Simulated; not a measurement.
# How long does CCSD(T) take for Pt3O5?

Pt3O5 has 8 atoms, and is taken here as neutral and with spin multiplicity 1. A run at the CCSD(T)/def2-SVP level (166 basis functions) needed 6.8 min, on 4 threads of an Arm Neoverse V2, building on an earlier run.

Neighbour distances: Pt–Pt 2.57 to 3.00 Å, Pt–O 1.87 to 1.96 Å, O–O 1.36 to 1.37 Å. Single points, run with an electronic-structure code. Settings: no search from other starts; core potential; started from an earlier run. Hardware for each run: 4 threads of an Arm Neoverse V2.

| Method | Basis | Energy (hartree) | Correlation energy (hartree) | HOMO–LUMO gap (eV) | Dipole (D) | Wall time | Notes |
| --- | --- | --- | --- | --- | --- | --- | --- |
| LDA | def2-TZVP (275 functions) | −731.13373 | – | 0.36 | – | 2.6 s |  |
| PBE-D4 | def2-TZVP (275 functions) | −734.00654 | – | 0.38 | 0.74 | 5.5 s | also forces |
| B97M-V | def2-TZVP (275 functions) | −734.00188 | – | 0.47 | – | 19 s |  |
| r²SCAN-D4 | def2-TZVP (275 functions) | −734.17618 | – | 0.47 | – | 10 s |  |
| HSE06-D4 | def2-TZVP (275 functions) | −733.69340 | – | 1.14 | – | 9.5 s |  |
| PBE0-D4 | def2-TZVP (275 functions) | −733.70672 | – | 1.88 | – | 9.5 s |  |
| MP2 | def2-TZVP (275 functions) | −731.97267 | −2.68714 | – | – | 32 s | 5 frozen orbitals |
| CCSD(T) | def2-SVP (166 functions) | −731.00884 | −2.24234 | – | – | 6.8 min | 5 frozen orbitals |

No ratio to PBE-D4/def2-TZVP is drawn for the higher levels, since the runs differ in settings. The T1 diagnostic reaches 0.096, so coupled cluster is less dependable here than usual.

The CCSD(T)/def2-SVP run was launched with `dft run in.yaml --threads 4 --pin off --events-out ev --progress --plain --max-ram 4787MiB`.

Times are wall-clock times, each measured once on a host shared with other jobs, which makes it rough. The times of the program are those of a development build of December 2026. The results hold for the settings shown, and need not be converged.
